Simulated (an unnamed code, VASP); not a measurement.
# B18N17 at 4 levels of theory: results, times and hardware

The system is a supercell of composition B18N17 with a charge of +3 per cell. A run at the HSE06 level (35 atoms, 1×1×1 shifted k mesh) finished in 25 s in the unnamed code, on one NVIDIA H100 GPU and 2 threads of an AMD EPYC 7R13 (Zen 3).

Cell: 35 atoms, edges of 7.465, 7.465 and 6.495 Å, angles of 90°, 90° and 120°, 8.96 Å³ per atom. Single points with forces, run with the unnamed code. Settings: no spin polarisation. Each run used one NVIDIA H100 GPU and 2 threads of an AMD EPYC 7R13 (Zen 3).

| Method | Basis | k mesh | Gap (eV) | Largest force (eV/Å) | Wall time |
| --- | --- | --- | --- | --- | --- |
| LDA | PAW (an earlier set), 420 eV | 1×1×1 shifted | 2.18 | 0.235 | 12 s |
| PBE | PAW (an earlier set), 420 eV | 2×2×2 shifted | 1.65 | 0.330 | 8.7 s |
| r²SCAN | PAW (an earlier set), 500 eV | 1×1×1 shifted | 2.72 | 0.308 | 17 s |
| HSE06 | PAW (an earlier set), 420 eV | 1×1×1 shifted | 3.57 | 0.373 | 25 s |

No ratio to PBE is drawn for r²SCAN or HSE06, since the runs differ in settings. From LDA to HSE06 the gap goes from 2.18 to 3.57 eV.

The cell is the same as above. Single points with forces and stress, computed with VASP 6.6.1. Settings: a 1×1×1 shifted k mesh; no spin polarisation.

| Method | Basis | Largest force (eV/Å) | Hardware | Notes |
| --- | --- | --- | --- | --- |
| PBE | PAW (B, N), 520 eV | 0.273 | 1 MPI rank, Intel Xeon (Emerald Rapids) |  |
| r²SCAN | PAW (B, N), 580 eV | 0.396 | 1 MPI rank, Intel Xeon | symmetry off |
| HSE06 | PAW (B, N), 520 eV | 0.323 | 1 MPI rank, Intel Xeon | PRECFOCK = Fast; symmetry off |

Each step of the HSE06 (VASP) run was launched with `mpirun -np 1 vasp_std > vasp.out`.

Times are wall-clock times, each measured once on a shared host, where other jobs can slow it. Other jobs may have used the GPU too. The unnamed code was a development build of December 2026, and later builds may differ in speed. Gaps lie between the cell's highest filled and lowest empty level on the k mesh. The 1×1×1 mesh is coarse, and a denser one would cost more. Results belong to these settings; their convergence is not shown here.
